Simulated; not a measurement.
How long does CCSD(T) take for C3H7O?

C3H7O (SMILES C[CH-]CO) has 11 atoms, and is taken here with a charge of −1 and with spin multiplicity 1. A run at the CCSD(T)/def2-SVPD level (139 basis functions) took 25 s, on 2 threads of an Intel Xeon at 2.7 GHz. Every run below took under a minute.

Neighbour distances: C–O 1.49 Å, C–C 1.48 to 1.52 Å, O–H 0.97 Å, C–H 1.10 to 1.13 Å. Single points, run with an electronic-structure code. Each run used 2 threads of an Intel Xeon at 2.7 GHz.

Method   Basis                        Energy (hartree)  Correlation energy (hartree)  Wall time  Notes
MP2      def2-TZVPPD (270 functions)  −193.32324        −0.80352                      8.1 s      4 frozen orbitals
CCSD(T)  def2-SVPD (139 functions)    −193.05062        −0.74277                      25 s       4 frozen orbitals

No cost ratio is given, since the runs differ in settings.

Another geometry was used too. Neighbour distances: C–O 1.46 Å, C–C 1.51 to 1.53 Å, O–H 0.97 Å, C–H 1.10 to 1.12 Å. Single point, computed with an electronic-structure code. Settings: def2-SVPD (139 functions); no search from other starts. r²SCAN-D4 took 2.3 s on 2 threads of an Intel Xeon at 2.7 GHz. Result: energy −193.44748 hartree.

The CCSD(T)/def2-SVPD run was launched with:
    dft run input.yaml --threads 2 --pin off --max-ram 4350MiB --events-out events.jsonl --progress --plain --runs-dir runs

Each time is the wall time of a single run on a host shared with other jobs, which makes it rough. The times of the program are those of a development build of December 2026. Unless noted, its times include a search for a lower state from other starts. The results hold for the settings shown, and need not be converged.
